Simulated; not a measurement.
C2H5KOSn: results and run times by method

C2H5KOSn has 10 atoms, and is taken here as neutral and with spin multiplicity 1. A run at the r²SCAN-D4/def2-SVP level (117 basis functions) finished in 3.6 s, on 2 threads of an Arm Neoverse V1.

Neighbour distances include: K–Sn 3.19 Å, Sn–O 2.25 Å, K–O 2.33 Å, K–C 2.83 to 3.16 Å. Single points, computed with an electronic-structure code. Each run used 2 threads of an Arm Neoverse V1.

Method     Basis                     Energy (hartree)  Wall time  Notes
r²SCAN-D4  def2-SVP (117 functions)  −968.43481        3.6 s      no search from other starts; core potential
HF         STO-3G (60 functions)     −6707.85824       0.62 s

No ratio is drawn from the two times, since the runs differ in settings.

The r²SCAN-D4/def2-SVP run was launched with:
    dft run input.yaml --threads 2 --pin off --max-ram 4350MiB --events-out events.jsonl --progress --plain --runs-dir runs

Times are wall-clock times, each measured once on a host shared with other jobs, which makes it rough. The program was a development build of December 2026, and later builds may differ in speed. Unless noted, its times include a search for a lower state from other starts. The results hold for the settings shown, and need not be converged.
